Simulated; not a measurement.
# Os3: results and run times by method

Os3 has 3 atoms, and is taken here with a charge of −1 and with spin multiplicity 2. A run at the RPA@PBE/def2-TZVPD level (129 basis functions) needed 6.5 s, on 4 threads of an AMD EPYC 7B13 (Zen 3), building on an earlier run.

Neighbour distances: Os–Os 2.27 to 2.36 Å. Single points, run with an electronic-structure code. Settings: def2-TZVPD (129 functions); unrestricted; no search from other starts; core potential; started from an earlier run. Hardware for each run: 4 threads of an AMD EPYC 7B13 (Zen 3).

| Method | Energy (hartree) | Correlation energy (hartree) | Wall time | Notes |
| --- | --- | --- | --- | --- |
| LDA | −271.62845 | – | 3.4 s |  |
| PBE-D4 | −272.14987 | – | 8.0 s |  |
| r²SCAN-D4 | −272.10513 | – | 17 s | also forces |
| BHLYP-D4 | −271.45263 | – | 15 s |  |
| CAM-B3LYP-D4 | −271.73162 | – | 14 s |  |
| r²SCAN0-D4 | −271.87464 | – | 22 s |  |
| PBE-QIDH | −271.42383 | – | 12 s | no frozen orbitals |
| RPA@PBE | −271.05981 | −1.92776 | 6.5 s | no frozen orbitals |

No ratio to PBE-D4 is drawn for the higher levels, because of different settings or a start from an earlier run. The highest filled level lies above zero in at least one run, where the extra charge is then held only by the finite basis. ⟨S²⟩ of the unrestricted determinant reaches 4.79, against 0.75 for a pure spin state.

The RPA@PBE run was launched with `dft run in.yaml --threads 4 --pin off --events-out ev --progress --plain --max-ram 3916MiB`.

Times are wall-clock times, each measured once on a host shared with other jobs, which makes it rough. The times of the program are those of a development build of December 2026. The results hold for the settings shown, and need not be converged.
